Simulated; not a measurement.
How long does PBE0 take for Ga3H6?

Ga3H6 has 9 atoms, and is taken here as neutral and with spin multiplicity 2. A run at the PBE0-D4/def2-TZVP level (180 basis functions) needed 8.0 s, on 4 threads of an Arm Neoverse V1, building on an earlier run. Every run below took under a minute.

Neighbour distances: Ga–Ga 2.44 to 2.99 Å, Ga–H 1.54 to 1.87 Å. Single points, computed with an electronic-structure code. Settings: def2-TZVP (180 functions); unrestricted; no search from other starts; started from an earlier run. Hardware for each run: 4 threads of an Arm Neoverse V1.

Method     Energy (hartree)  Wall time
PBE-D4     −5777.20859       4.8 s
r²SCAN-D4  −5778.06130       12 s
PBE0-D4    −5777.33115       8.0 s

No ratio to PBE-D4 is drawn for r²SCAN-D4 or PBE0-D4, because of a start from an earlier run.

The PBE0-D4 run was launched with:
    dft run in.yaml --threads 4 --pin off --events-out ev --progress --plain --max-ram 3916MiB

Each time is the wall time of a single run on a shared host, where other jobs can slow it. The times of the program are those of a development build of December 2026. The results hold for the settings shown, and need not be converged.
